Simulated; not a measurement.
# AlSi15C16H at 3 levels of theory: results, times and hardware

The system is a supercell of composition AlSi15C16H with a charge of −1 per cell. A run at the HSE06 level (33 atoms, 1×1×1 shifted k mesh) needed 45 s, on one NVIDIA H100 GPU and 2 threads of an AMD EPYC 7R13 (Zen 3), building on an earlier run. Every run below took under a minute.

Cell: 33 atoms, edges of 7.586 Å, angles of 109.5°, 10.18 Å³ per atom. Single points with forces, computed with an electronic-structure code. Settings: a 1×1×1 shifted k mesh; spin-polarised; total moment held. Each one ran with one NVIDIA H100 GPU and 2 threads of an AMD EPYC 7R13 (Zen 3).

| Method | Basis | Gap (eV) | Largest force (eV/Å) | Net moment (μB) | Wall time | Notes |
| --- | --- | --- | --- | --- | --- | --- |
| PBE | PAW (an earlier set), 550 eV | 0.84 | 0.008 | 1.00 | 18 s |  |
| r²SCAN | PAW (an earlier set), 500 eV | 1.38 | 0.198 | 1.00 | 14 s |  |
| HSE06 | PAW (an earlier set), 420 eV | – | 0.276 | – | 45 s | started from an earlier run; also populations, field gradients and analysis of states |

No ratio to PBE is drawn for r²SCAN or HSE06, since the runs differ in settings. At one k point in this cell, the results of HSE06 may be off. A busy host probably lengthened the runs of PBE and r²SCAN.

Times are wall-clock times, each measured once on a shared host, where other jobs can slow it. Other jobs may have used the GPU too. The times of the program are those of a development build of December 2026. With spin, its times can include a search for a lower state. Gaps lie between the cell's highest filled and lowest empty level on the k mesh. The 1×1×1 mesh is coarse, and a denser one would cost more. The results hold for the settings shown, and need not be converged.
